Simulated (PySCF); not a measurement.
# How long does B3LYP take for C4H5ClSeSi?

C4H5ClSeSi (SMILES [SiH3]c1[se]ccc1Cl) has 12 atoms, and is taken here as neutral and with spin multiplicity 1. An NMR calculation at the B3LYP/pcSseg-1 level (182 basis functions) needed 32 s in PySCF, on 1 thread of an Intel Xeon Platinum 8259CL (Cascade Lake). Every run below took under a minute.

Neighbour distances include: C–Se 1.85 to 1.86 Å, C–Cl 1.73 Å, Si–C 1.87 Å, C–C 1.36 to 1.41 Å. NMR calculation, run with PySCF 2.14.0 (with in-house routines). Settings: pcSseg-1 (182 functions); density fitting; continuum solvent, cyclohexane. B3LYP took 32 s on 1 thread of an Intel Xeon Platinum 8259CL (Cascade Lake). Result: mean C shielding 35.7 ppm, mean H shielding 26.17 ppm, HOMO–LUMO gap 5.44 eV.

Another geometry was used too. Neighbour distances include: C–Se 1.85 to 1.87 Å, C–Cl 1.72 Å, Si–C 1.88 Å, C–C 1.36 to 1.42 Å. NMR calculation with field gradients, computed with PySCF 2.14.0 (with in-house routines). Settings: pcSseg-1 (182 functions); density fitting; continuum solvent, chloroform. KT3 took 33 s on 1 thread of an Intel Xeon Platinum 8259CL (Cascade Lake). Result: mean C shielding 55.8 ppm, mean H shielding 26.07 ppm, HOMO–LUMO gap 4.05 eV.

Each time is the wall time of a single run on a host shared with other jobs, which makes it rough. The results hold for the settings shown, and need not be converged.
